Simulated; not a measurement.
# How long does CCSD(T) take for C3H2BrF?

C3H2BrF (SMILES FC1C=C1Br) has 7 atoms, and is taken here as neutral and with spin multiplicity 1. A run at the CCSD(T)/def2-TZVPP level (200 basis functions) finished in 83 s, on 4 threads of an Arm Neoverse V1.

Neighbour distances: C–Br 1.84 Å, C–F 1.38 Å, C–C 1.30 to 1.48 Å, C–H 1.08 to 1.09 Å. Single points, computed with an electronic-structure code. Each run used 4 threads of an Arm Neoverse V1.

| Method | Basis | Energy (hartree) | Correlation energy (hartree) | HOMO–LUMO gap (eV) | Dipole (D) | Wall time | Notes |
| --- | --- | --- | --- | --- | --- | --- | --- |
| PBE-D4 | def2-TZVPP (200 functions) | −2788.89405 | – | 5.24 | 1.83 | 1.9 s | also forces |
| r²SCAN-D4 | def2-TZVPP (200 functions) | −2789.38884 | – | 5.71 | 1.91 | 3.7 s | also forces |
| PBE0-D4 | def2-TZVPP (200 functions) | −2788.98606 | – | 7.44 | – | 2.3 s |  |
| ωB97M-V | def2-TZVPP (200 functions) | −2789.30013 | – | 11.75 | 1.99 | 8.5 s | also forces |
| ωB97X-V | def2-TZVPP (200 functions) | −2789.20824 | – | 11.98 | – | 6.0 s |  |
| B2PLYP | def2-TZVPP (200 functions) | −2788.97236 | – | – | – | 4.2 s | 13 frozen orbitals |
| MP2 | def2-QZVPP (377 functions) | −2788.02768 | −1.36362 | – | – | 14 s | 13 frozen orbitals |
| CCSD(T) | def2-TZVPP (200 functions) | −2787.65341 | −1.04785 | – | – | 83 s | 13 frozen orbitals |

On like hardware and at like settings, r²SCAN-D4/def2-TZVPP took about 1.9 times as long as PBE-D4/def2-TZVPP, and ωB97M-V/def2-TZVPP about 4.5 times. No ratio to PBE-D4/def2-TZVPP is drawn for the other higher levels, since the runs differ in settings.

The CCSD(T)/def2-TZVPP run was launched with `dft run in.yaml --threads 4 --pin off --events-out ev --progress --plain --max-ram 10444MiB`.

Each time is the wall time of a single run on a host shared with other jobs, which makes it rough. The program was a development build of December 2026, and later builds may differ in speed. Unless noted, its times include a search for a lower state from other starts. The results hold for the settings shown, and need not be converged.
